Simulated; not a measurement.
# InSiNH5Cl3 at 3 levels of theory: results, times and hardware

InSiNH5Cl3 (SMILES [NH3+][SiH2][In-]([Cl])([Cl])[Cl]) has 11 atoms, and is taken here as neutral and with spin multiplicity 1. A run at the CCSD(T)/def2-SVP level (137 basis functions) finished in 35 s, on 2 threads of an Arm Neoverse V2. Every run below took under a minute.

Neighbour distances include: In–Cl 2.34 to 2.45 Å, In–Si 2.58 Å, Si–N 1.91 Å, Si–H 1.49 Å. Single points, computed with an electronic-structure code. Settings: core potential. Hardware for each run: 2 threads of an Arm Neoverse V2.

| Method | Basis | Energy (hartree) | Correlation energy (hartree) | Wall time | Notes |
| --- | --- | --- | --- | --- | --- |
| MP2 | def2-TZVPP (319 functions) | −1915.47720 | −1.20504 | 16 s | 25 frozen orbitals |
| CCSD(T) | def2-SVP (137 functions) | −1914.48078 | −0.85313 | 35 s | 25 frozen orbitals |

No ratio is drawn from the two times, since the runs differ in settings.

Another geometry was used too. Neighbour distances include: In–Cl 2.32 to 2.45 Å, In–Si 2.62 Å, Si–N 1.88 Å, Si–H 1.47 Å. Single point, run with an electronic-structure code. Settings: def2-SVP (137 functions); no search from other starts; core potential. r²SCAN-D4 took 3.9 s on 2 threads of an Arm Neoverse V2. Result: energy −1917.53619 hartree, HOMO–LUMO gap 4.57 eV.

The CCSD(T)/def2-SVP run was launched with `dft run input.yaml --threads 2 --pin off --max-ram 6090MiB --events-out events.jsonl --progress --plain --runs-dir runs`.

Each time is the wall time of a single run on a shared host, where other jobs can slow it. The program was a development build of December 2026, and later builds may differ in speed. Unless noted, its times include a search for a lower state from other starts. Results belong to these settings; their convergence is not shown here.
